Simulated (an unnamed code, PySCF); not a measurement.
The cost of calculations on C5H12P

C5H12P (SMILES CCC1C[PH+]1C) has 18 atoms, and is taken here with a charge of +1 and with spin multiplicity 1. An NMR calculation at the PBE0/pcSseg-1 level (169 basis functions) finished in PySCF.

Neighbour distances: C–P 1.80 to 1.81 Å, C–C 1.51 to 1.54 Å, P–H 1.37 Å, C–H 1.08 to 1.09 Å. Single points, computed with the unnamed code. Each run used 4 threads of an Arm Neoverse V2.

Method     Basis                     Energy (hartree)  Wall time  Notes
r²SCAN-D4  def2-SVP (148 functions)  −538.43044        1.6 s      no search from other starts
HF         STO-3G (46 functions)     −530.75745        0.14 s

No cost ratio is given, since the runs differ in settings.

Neighbour distances: C–P 1.80 to 1.81 Å, C–C 1.51 to 1.54 Å, P–H 1.37 Å, C–H 1.08 to 1.09 Å. NMR calculation with field gradients, run with PySCF 2.14.0 (with in-house routines). Settings: pcSseg-1 (169 functions); density fitting; PBE0. Result: mean C shielding 165.6 ppm, mean H shielding 29.46 ppm, HOMO–LUMO gap 8.27 eV.

The r²SCAN-D4/def2-SVP run was launched with:
    dft run input.yaml --threads 4 --pin off --max-ram 7830MiB --events-out events.jsonl --progress --plain --runs-dir runs

Times are wall-clock times, each measured once on a host shared with other jobs, which makes it rough. The times of the unnamed code are those of a development build of December 2026. Unless noted, its times include a search for a lower state from other starts. The results hold for the settings shown, and need not be converged.
